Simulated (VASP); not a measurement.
# Si20CH10F2: results and run times by method

The system is a slab of composition Si20CH10F2. A run at the r²SCAN level (33 atoms, 2×2×1 k mesh) took 45 min in VASP, with 1 MPI rank on an Intel Xeon.

Cell: 33 atoms, edges of 7.679, 7.679 and 19.254 Å, angles of 90°. Single point with forces and stress, run with VASP 6.6.1. Settings: plane waves to 580 eV with PAW (C, F, H, Si); a 2×2×1 k mesh; no spin polarisation. r²SCAN took 45 min with 1 MPI rank on an Intel Xeon. Result: gap 0.30 eV, largest force 0.847 eV/Å.

The forces show that the atoms are well away from equilibrium. The time of r²SCAN includes a first step with PBE, which took 18 min.

Another structure of this composition: 33 atoms, edges of 7.679, 7.679 and 21.254 Å, angles of 90°. Single point with forces, stress and fields on a grid, run with VASP 6.6.1. Settings: plane waves to 520 eV with PAW (C, F, H, Si); a 1×1×1 k mesh; no spin polarisation. LDA took 5.7 min with 1 MPI rank on an AMD EPYC (Zen 4). Result: largest force 54.453 eV/Å.

The forces show that the atoms are well away from equilibrium.

Each step of the r²SCAN run was launched with `mpirun -np 1 vasp_std > vasp.out`.

Each time is the wall time of a single run on a shared host, where other jobs can slow it. Gaps lie between the cell's highest filled and lowest empty level on the k mesh. The 1×1×1 mesh is coarse, and a denser one would cost more. Results belong to these settings; their convergence is not shown here.
